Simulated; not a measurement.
# C5H10B2 at 2 levels of theory: results, times and hardware

C5H10B2 (SMILES BCC(B)C#CC) has 17 atoms, and is taken here as neutral and with spin multiplicity 1. A run at the r²SCAN-D4/def2-SVP level (148 basis functions) needed 1.8 s, on 4 threads of an Arm Neoverse V1.

Neighbour distances: C–C 1.20 to 1.55 Å, B–C 1.57 to 1.58 Å, C–H 1.09 to 1.11 Å, B–H 1.17 Å. Single points, run with an electronic-structure code. Hardware for each run: 4 threads of an Arm Neoverse V1.

| Method | Basis | Energy (hartree) | Wall time | Notes |
| --- | --- | --- | --- | --- |
| r²SCAN-D4 | def2-SVP (148 functions) | −245.78088 | 1.8 s | no search from other starts |
| HF | STO-3G (45 functions) | −241.49258 | 0.18 s |  |

No ratio is drawn from the two times, since the runs differ in settings.

The r²SCAN-D4/def2-SVP run was launched with `dft run input.yaml --threads 4 --pin off --max-ram 7830MiB --events-out events.jsonl --progress --plain --runs-dir runs`.

Each time is the wall time of a single run on a shared host, where other jobs can slow it. The program was a development build of December 2026, and later builds may differ in speed. Unless noted, its times include a search for a lower state from other starts. The results hold for the settings shown, and need not be converged.
